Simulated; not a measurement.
# How long does HSE06 take for Be31InS32?

The system is a supercell of composition Be31InS32. A run at the HSE06 level (64 atoms, 1×1×1 shifted k mesh) took 5.0 min, on 7 threads of an Arm Neoverse V2. Every run below took under ten minutes.

Cell: 64 atoms, edges of 9.676 Å, angles of 90°, 14.15 Å³ per atom. Single point with forces, populations and analysis of states, computed with an electronic-structure code. Settings: plane waves to 420 eV with PAW; a 1×1×1 shifted k mesh; spin-polarised; symmetry off. HSE06 took 5.0 min on 7 threads of an Arm Neoverse V2. Result: largest force 0.142 eV/Å.

At one k point in this cell, the results of HSE06 may be off.

Starting cell: 64 atoms, edges of 9.676 Å, angles of 90°, 14.15 Å³ per atom. Its atoms' positions may differ from those above. Relaxation of the atoms, computed with an electronic-structure code. Further output: populations. Settings: plane waves to 420 eV with PAW; a 1×1×1 shifted k mesh; spin-polarised; symmetry off. PBEsol took 54 s on 7 threads of an Arm Neoverse V2. Result: gap 0.08 eV, net moment 1.00 μB.

The HSE06 run was launched with `dft run in.yaml --threads 7 --pin off --max-ram 13300MiB --runs-dir r --events-out ev --progress --plain`.

Each time is the wall time of a single run on a shared host, where other jobs can slow it. The times of the program are those of a development build of December 2026. With spin, its times can include a search for a lower state. Gaps lie between the cell's highest filled and lowest empty level on the k mesh. The results hold for the settings shown, and need not be converged.
